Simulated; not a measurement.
# What r²SCAN and CCSD(T) cost for CH3FGaS

CH3FGaS (SMILES C[S][Ga+][F]) has 7 atoms, and is taken here with a charge of +1 and with spin multiplicity 1. A run at the CCSD(T)/def2-TZVP level (165 basis functions) finished in 17 s, on 2 threads of an Intel Xeon 6975P-C (Granite Rapids). Every run below took under a minute.

Neighbour distances: Ga–S 2.14 Å, Ga–F 1.70 Å, C–S 1.87 Å, C–H 1.09 Å. Single points, computed with an electronic-structure code. Each one ran with 2 threads of an Intel Xeon 6975P-C (Granite Rapids).
- PBE0 (def2-TZVPD, 204 functions; also forces): 3.9 s; energy −2462.10241 hartree, HOMO–LUMO gap 4.92 eV
- CCSD(T) (def2-TZVP, 165 functions; 16 frozen orbitals): 17 s; energy −2460.53030 hartree, correlation energy −0.83748 hartree

No cost ratio is given, since the runs differ in settings.

Another geometry was used too. Neighbour distances: Ga–S 2.30 Å, Ga–F 1.74 Å, C–S 1.80 Å, C–H 1.09 to 1.10 Å. Single point, run with an electronic-structure code. Settings: def2-SVP (93 functions); no search from other starts. r²SCAN-D4 took 0.99 s on 2 threads of an Intel Xeon 6975P-C (Granite Rapids). Result: energy −2461.96701 hartree, HOMO–LUMO gap 2.08 eV.

The CCSD(T)/def2-TZVP run was launched with `dft run input.yaml --threads 2 --pin off --max-ram 4350MiB --events-out events.jsonl --progress --plain --runs-dir runs`.

Times are wall-clock times, each measured once on a shared host, where other jobs can slow it. The program was a development build of December 2026, and later builds may differ in speed. Unless noted, its times include a search for a lower state from other starts. The results hold for the settings shown, and need not be converged.
